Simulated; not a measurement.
# The cost of calculations on Li4Te2

Li4Te2 has 6 atoms, and is taken here as neutral and with spin multiplicity 1. A run at the CCSD(T)/def2-SVPD level (118 basis functions) needed 18 s, on 4 threads of an Arm Neoverse V1.

Neighbour distances: Li–Te 2.72 Å, Li–Li 2.59 Å. Single points, run with an electronic-structure code. Settings: no search from other starts; core potential. Hardware for each run: 4 threads of an Arm Neoverse V1.

| Method | Basis | Energy (hartree) | Correlation energy (hartree) | HOMO–LUMO gap (eV) | Wall time | Notes |
| --- | --- | --- | --- | --- | --- | --- |
| BLYP-D4 | def2-TZVP (156 functions) | −566.25777 | – | 1.80 | 1.6 s | started from an earlier run |
| PBE-D4 | def2-TZVP (156 functions) | −566.27009 | – | 1.93 | 1.9 s | started from an earlier run; also forces |
| r²SCAN-D4 | def2-TZVP (156 functions) | −566.56893 | – | 2.46 | 3.4 s | started from an earlier run |
| HF | def2-TZVP (156 functions) | −564.05599 | – | 6.90 | 1.6 s | started from an earlier run |
| B3LYP-D4 | def2-TZVP (156 functions) | −566.58622 | – | 2.91 | 2.1 s | started from an earlier run |
| HSE06-D4 | def2-TZVP (156 functions) | −566.32255 | – | 2.63 | 2.4 s | started from an earlier run |
| PBE0-D4 | def2-TZVP (156 functions) | −566.32951 | – | 3.32 | 2.3 s | started from an earlier run |
| MP2 | def2-TZVP (156 functions) | −565.14032 | −1.08430 | – | 1.7 s | 8 frozen orbitals; started from an earlier run |
| RPA@PBE | def2-TZVP (156 functions) | −565.50332 | −1.48183 | – | 4.3 s | 8 frozen orbitals; started from an earlier run |
| CCSD(T) | def2-SVPD (118 functions) | −564.34456 | −0.32092 | – | 18 s | 8 frozen orbitals |

No ratio to PBE-D4/def2-TZVP is drawn for the higher levels, since the runs differ in settings.

The CCSD(T)/def2-SVPD run was launched with `dft run in.yaml --threads 4 --pin off --events-out ev --progress --plain --max-ram 3916MiB`.

Times are wall-clock times, each measured once on a host shared with other jobs, which makes it rough. The program was a development build of December 2026, and later builds may differ in speed. The results hold for the settings shown, and need not be converged.
